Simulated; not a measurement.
# What LDA and CCSD(T) cost for C2H11BOSi

C2H11BOSi (SMILES C[BH-](C)[OH+][SiH3]) has 16 atoms, and is taken here as neutral and with spin multiplicity 1. A run at the CCSD(T)/def2-TZVPP level (320 basis functions) took 20 min, on 4 threads of an Arm Neoverse V1.

Neighbour distances include: Si–O 1.70 Å, B–O 1.72 Å, B–C 1.59 to 1.60 Å, Si–H 1.47 to 1.49 Å. Single points, run with an electronic-structure code. Hardware for each run: 4 threads of an Arm Neoverse V1.

| Method | Basis | Energy (hartree) | Correlation energy (hartree) | HOMO–LUMO gap (eV) | Dipole (D) | Wall time | Notes |
| --- | --- | --- | --- | --- | --- | --- | --- |
| LDA | def2-TZVPP (320 functions) | −469.71203 | – | 4.94 | – | 2.0 s |  |
| revPBE-D4 | def2-TZVPP (320 functions) | −472.42178 | – | 5.19 | – | 3.1 s |  |
| B97M-V | def2-TZVPP (320 functions) | −472.43155 | – | 5.69 | – | 13 s |  |
| r²SCAN-D4 | def2-TZVPP (320 functions) | −472.38113 | – | 5.86 | 2.97 | 7.0 s | also forces |
| HSE06-D4 | def2-TZVPP (320 functions) | −472.15803 | – | 6.55 | – | 5.0 s |  |
| PBE0-D4 | def2-TZVPP (320 functions) | −472.17678 | – | 7.33 | – | 4.7 s |  |
| r²SCAN0-D4 | def2-TZVPP (320 functions) | −472.36281 | – | 7.80 | – | 7.5 s |  |
| B2PLYP | def2-TZVPP (320 functions) | −472.23291 | – | – | – | 9.0 s | 9 frozen orbitals |
| MP2 | def2-QZVPP (628 functions) | −471.67371 | −0.91903 | – | – | 47 s | 9 frozen orbitals |
| RPA@PBE | def2-TZVPP (320 functions) | −472.16676 | −1.48943 | – | – | 9.0 s | 9 frozen orbitals |
| CCSD(T) | def2-TZVPP (320 functions) | −471.69239 | −0.95598 | – | – | 20 min | 9 frozen orbitals |

On like hardware and at like settings, B2PLYP/def2-TZVPP took about 4.6 times as long as LDA/def2-TZVPP, RPA@PBE/def2-TZVPP about 4.6 times and CCSD(T)/def2-TZVPP about 600 times. No ratio to LDA/def2-TZVPP is drawn for r²SCAN-D4/def2-TZVPP or MP2/def2-QZVPP, since the runs differ in settings.

The CCSD(T)/def2-TZVPP run was launched with `dft run in.yaml --threads 4 --pin off --events-out ev --progress --plain --max-ram 11315MiB`.

Times are wall-clock times, each measured once on a host shared with other jobs, which makes it rough. The times of the program are those of a development build of December 2026. Unless noted, its times include a search for a lower state from other starts. The results hold for the settings shown, and need not be converged.
